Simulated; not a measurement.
The cost of calculations on CH5AgGeO

CH5AgGeO has 9 atoms, and is taken here as neutral and with spin multiplicity 1. A run at the r²SCAN-D4/def2-SVP level (116 basis functions) took 2.8 s, on 2 threads of an Intel Xeon at 2.7 GHz. Every run below took under ten seconds.

Neighbour distances include: Ag–Ge 2.52 Å, Ge–O 1.71 Å, C–O 1.41 Å, Ag–H 1.56 Å. Single points, run with an electronic-structure code. Each one ran with 2 threads of an Intel Xeon at 2.7 GHz.

Method     Basis                     Energy (hartree)  Wall time  Notes
r²SCAN-D4  def2-SVP (116 functions)  −2339.88822       2.8 s      no search from other starts; core potential
HF         STO-3G (60 functions)     −7312.43741       1.3 s

No ratio is drawn from the two times, since the runs differ in settings.

The r²SCAN-D4/def2-SVP run was launched with:
    dft run input.yaml --threads 2 --pin off --max-ram 4350MiB --events-out events.jsonl --progress --plain --runs-dir runs

Each time is the wall time of a single run on a shared host, where other jobs can slow it. The times of the program are those of a development build of December 2026. Unless noted, its times include a search for a lower state from other starts. The results hold for the settings shown, and need not be converged.
